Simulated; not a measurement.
# What PBE and CCSD(T) cost for CH6LiOSi

CH6LiOSi (SMILES CO[SiH3].[Li+]) has 10 atoms, and is taken here with a charge of +1 and with spin multiplicity 1. A run at the CCSD(T)/def2-TZVPPD level (249 basis functions) took 92 s, on 4 threads of an Arm Neoverse V1. Every run below took under five minutes.

Neighbour distances: Si–O 1.70 Å, C–O 1.44 Å, Si–H 1.48 Å, C–H 1.09 Å. No bond of normal length joins Li and CH6OSi, which come within 3.61 Å. Single points, run with an electronic-structure code. Settings: def2-TZVPPD (249 functions). Each one ran with 4 threads of an Arm Neoverse V1.

| Method | Energy (hartree) | Correlation energy (hartree) | HOMO–LUMO gap (eV) | Wall time | Notes |
| --- | --- | --- | --- | --- | --- |
| PBE-D4 | −413.48646 | – | – | 2.3 s |  |
| r²SCAN-D4 | −413.71134 | – | – | 4.8 s |  |
| B3LYP-D4 | −413.84911 | – | – | 3.0 s |  |
| PBE0-D4 | −413.53039 | – | 5.28 | 2.8 s |  |
| ωB97M-V | −413.71861 | – | – | 11 s |  |
| CCSD(T) | −413.13159 | −0.64025 | – | 92 s | 7 frozen orbitals |

On like hardware and at like settings, r²SCAN-D4 took about 2.1 times as long as PBE-D4, ωB97M-V about 4.6 times and CCSD(T) about 40 times.

The CCSD(T) run was launched with `dft run in.yaml --threads 4 --pin off --events-out ev --progress --plain --max-ram 9574MiB`.

Each time is the wall time of a single run on a shared host, where other jobs can slow it. The times of the program are those of a development build of December 2026. Unless noted, its times include a search for a lower state from other starts. The results hold for the settings shown, and need not be converged.
